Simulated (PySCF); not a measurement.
# The cost of calculations on C7H11ClO

C7H11ClO (SMILES C=CCC(C)(C)C(=O)Cl) has 20 atoms, and is taken here as neutral and with spin multiplicity 1. An NMR calculation at the PBE0/pcSseg-1 level (215 basis functions) needed 60 s in PySCF, on 1 thread of an Intel Xeon Platinum 8259CL (Cascade Lake).

Neighbour distances: C–Cl 1.81 Å, C–O 1.18 Å, C–C 1.33 to 1.55 Å, C–H 1.09 to 1.10 Å. NMR calculations, run with PySCF 2.14.0 (with in-house routines). Settings: pcSseg-1 (215 functions); density fitting. Each run used 1 thread of an Intel Xeon Platinum 8259CL (Cascade Lake).

| Method | Mean C shielding (ppm) | Mean H shielding (ppm) | HOMO–LUMO gap (eV) | Wall time | Notes |
| --- | --- | --- | --- | --- | --- |
| PBE | 91.2 | 28.58 | 4.50 | 1.9 min |  |
| PBE0 | 95.7 | 28.55 | 6.54 | 60 s | continuum solvent, dimethylsulfoxide |

No cost ratio is given, since the runs differ in settings.

Times are wall-clock times, each measured once on a host shared with other jobs, which makes it rough. The results hold for the settings shown, and need not be converged.
